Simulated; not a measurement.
Rb3: results and run times by method

Rb3 has 3 atoms, and is taken here with a charge of +1 and with spin multiplicity 1. A run at the CCSD(T)/def2-TZVPP level (120 basis functions) needed 3.5 s, on 4 threads of an Arm Neoverse V2, building on an earlier run. Every run below took under ten seconds.

Neighbour distances: Rb–Rb 4.74 Å. Single points, computed with an electronic-structure code. Settings: core potential; started from an earlier run. Each one ran with 4 threads of an Arm Neoverse V2.

Method   Basis                       Energy (hartree)  Correlation energy (hartree)  HOMO–LUMO gap (eV)  Wall time  Notes
PBE      def2-TZVP (99 functions)    −72.15435         –                             1.18                1.0 s      no search from other starts
r²SCAN   def2-TZVP (99 functions)    −72.19168         –                             1.37                1.9 s      no search from other starts
HF       def2-TZVP (99 functions)    −71.29981         –                             4.10                0.25 s     no search from other starts
B3LYP    def2-TZVP (99 functions)    −72.19524         –                             1.76                1.3 s      no search from other starts
PBE0     def2-TZVP (99 functions)    −72.15241         –                             2.01                1.4 s
ωB97M-V  def2-TZVP (99 functions)    −71.97891         –                             3.96                5.5 s      no search from other starts
B2PLYP   def2-TZVP (99 functions)    −71.90520         –                             –                   1.8 s      no frozen orbitals; no search from other starts
MP2      def2-TZVP (99 functions)    −71.51709         −0.21727                      –                   0.40 s     no frozen orbitals; no search from other starts
RPA@PBE  def2-TZVP (99 functions)    −71.65551         −0.36393                      –                   1.8 s      no frozen orbitals; no search from other starts
CCSD(T)  def2-TZVPP (120 functions)  −71.63811         −0.33828                      –                   3.5 s      no frozen orbitals; no search from other starts

No ratio to PBE/def2-TZVP is drawn for the higher levels, because of different settings or a start from an earlier run.

The CCSD(T)/def2-TZVPP run was launched with:
    dft run in.yaml --threads 4 --pin off --events-out ev --progress --plain --max-ram 3916MiB

Times are wall-clock times, each measured once on a shared host, where other jobs can slow it. The program was a development build of December 2026, and later builds may differ in speed. Unless noted, its times include a search for a lower state from other starts. The results hold for the settings shown, and need not be converged.
